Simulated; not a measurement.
The cost of calculations on CH7GeNO2

CH7GeNO2 has 12 atoms, and is taken here as neutral and with spin multiplicity 1. A geometry optimisation at the PBE0-D4/def2-SVP level (123 basis functions) needed 94 s, on 2 threads of an Arm Neoverse V2. Every run below took under five minutes.

Neighbour distances at the start include: Ge–O 1.76 Å, Ge–N 1.82 Å, Ge–C 1.98 Å, C–O 1.35 Å. Geometry optimisations, computed with an electronic-structure code. Settings: def2-SVP (123 functions).

Method   Energy (hartree)  Dipole (D)  Wall time  Hardware
PBE-D4   −2323.49716       4.29        19 s       2 threads, Intel Xeon 6975P-C (Granite Rapids)
PBE0-D4  −2323.56698       2.61        94 s       2 threads, Arm Neoverse V2

No ratio is drawn from the two times, since the runs differ in hardware.

The PBE0-D4 run was launched with:
    dft run input.yaml --threads 2 --pin off --max-ram 3072MiB --backend cpu --events-out ev --progress --plain --runs-dir out

Times are wall-clock times, each measured once on a shared host, where other jobs can slow it. The times of the program are those of a development build of December 2026. Unless noted, its times include a search for a lower state from other starts. The results hold for the settings shown, and need not be converged.
